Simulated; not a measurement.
# What PBE and CCSD(T) cost for BSiH3O

BSiH3O (SMILES B[SiH]=O) has 6 atoms, and is taken here as neutral and with spin multiplicity 1. A run at the CCSD(T)/def2-TZVPP level (146 basis functions) needed 14 s, on 2 threads of an Arm Neoverse V1. Every run below took under a minute.

Neighbour distances: Si–O 1.52 Å, B–Si 2.00 Å, Si–H 1.50 Å, B–H 1.19 Å. Single points, run with an electronic-structure code. Settings: def2-TZVPP (146 functions). Each run used 2 threads of an Arm Neoverse V1.
- PBE-D4: 1.3 s; energy −391.10205 hartree
- r²SCAN-D4: 2.7 s; energy −391.29005 hartree
- B3LYP-D4: 1.7 s; energy −391.41002 hartree
- PBE0-D4: 1.6 s; energy −391.13009 hartree, HOMO–LUMO gap 4.61 eV
- ωB97M-V: 5.5 s; energy −391.31189 hartree
- CCSD(T) (7 frozen orbitals): 14 s; energy −390.72722 hartree, correlation energy −0.49346 hartree

At the same numerical settings on the same kind of machine, r²SCAN-D4 took about 2.1 times as long as PBE-D4, ωB97M-V about 4.2 times and CCSD(T) about 10 times.

The CCSD(T) run was launched with `dft run in.yaml --threads 2 --pin off --events-out ev --progress --plain --max-ram 4352MiB`.

Times are wall-clock times, each measured once on a shared host, where other jobs can slow it. The program was a development build of December 2026, and later builds may differ in speed. Unless noted, its times include a search for a lower state from other starts. Results belong to these settings; their convergence is not shown here.
